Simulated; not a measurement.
# BeAl32P32: results and run times by method

The system is a supercell of composition BeAl32P32. A run at the HSE06 level (65 atoms, 1×1×1 shifted k mesh) took 2.7 min, on 7 threads of an Arm Neoverse V2. Every run below took under five minutes.

Cell: 65 atoms, edges of 10.940 Å, angles of 90°, 20.14 Å³ per atom. Single point with forces, populations and analysis of states, run with an electronic-structure code. Settings: plane waves to 420 eV with PAW; a 1×1×1 shifted k mesh; no spin polarisation; symmetry off. HSE06 took 2.7 min on 7 threads of an Arm Neoverse V2. Result: gap 1.03 eV, largest force 0.169 eV/Å.

Starting cell: 65 atoms, edges of 10.940 Å, angles of 90°, 20.14 Å³ per atom. Its atoms' positions may differ from those above. Relaxation of the atoms, computed with an electronic-structure code. Further output: populations. Settings: plane waves to 420 eV with PAW; a 1×1×1 shifted k mesh; no spin polarisation; symmetry off. PBEsol took 91 s on 7 threads of an Arm Neoverse V2. Result: gap 0.62 eV.

The HSE06 run was launched with `dft run in.yaml --threads 7 --pin off --max-ram 13300MiB --runs-dir r --events-out ev --progress --plain`.

Times are wall-clock times, each measured once on a shared host, where other jobs can slow it. The program was a development build of December 2026, and later builds may differ in speed. Gaps lie between the cell's highest filled and lowest empty level on the k mesh. The results hold for the settings shown, and need not be converged.
